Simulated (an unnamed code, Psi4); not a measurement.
Timings for GeH4S: PBE, CCSD(T) and more

GeH4S has 6 atoms, and is taken here with a charge of −1 and with spin multiplicity 2. A run at the CCSD(T)/def2-TZVPD level (136 basis functions) took 41 s in the unnamed code, on 4 threads of an Intel Xeon Platinum 8259CL (Cascade Lake), building on an earlier run.

Neighbour distances: Ge–S 2.23 Å, Ge–H 1.53 Å, S–H 1.34 Å. Single points, computed with the unnamed code. Settings: def2-TZVPD (136 functions); unrestricted. Each one ran with 4 threads of an Intel Xeon Platinum 8259CL (Cascade Lake).

Method     Energy (hartree)  Correlation energy (hartree)  Wall time  Notes
PBE-D4     −2477.10645       –                             2.7 s      no search from other starts; started from an earlier run
r²SCAN-D4  −2477.55614       –                             5.0 s      no search from other starts; started from an earlier run
PBE0-D4    −2477.19254       –                             8.0 s
CCSD(T)    −2475.70345       −0.50225                      41 s       14 frozen orbitals; no search from other starts; started from an earlier run

No ratio to PBE-D4 is drawn for r²SCAN-D4, PBE0-D4 or CCSD(T), because of different settings or a start from an earlier run. The highest filled level lies above zero in at least one run, where the extra charge is then held only by the finite basis. The T1 diagnostic reaches 0.052, so coupled cluster is less dependable here than usual.

Another geometry was used too. Neighbour distances: Ge–S 2.19 Å, Ge–H 1.49 to 1.50 Å, S–H 1.33 Å. Single points, run with Psi4 1.11. Settings: def2-SVPD (97 functions); unrestricted. Hardware for each run: 1 thread of an Intel Xeon 6975P-C (Granite Rapids).

Method  Energy (hartree)  Correlation energy (hartree)  Notes
BLYP    −2477.22389       –                             also forces
r²SCAN  −2477.15437       –                             also forces
HF      −2474.78918       –
MP2     −2475.19101       −0.40183                      14 frozen orbitals

The highest filled level lies above zero in at least one run, where the extra charge is then held only by the finite basis.

The CCSD(T)/def2-TZVPD run was launched with:
    dft run in.yaml --threads 4 --pin off --events-out ev --progress --plain --max-ram 3916MiB

Each time is the wall time of a single run on a host shared with other jobs, which makes it rough. The times of the unnamed code are those of a development build of December 2026. Unless noted, its times include a search for a lower state from other starts. The results hold for the settings shown, and need not be converged.
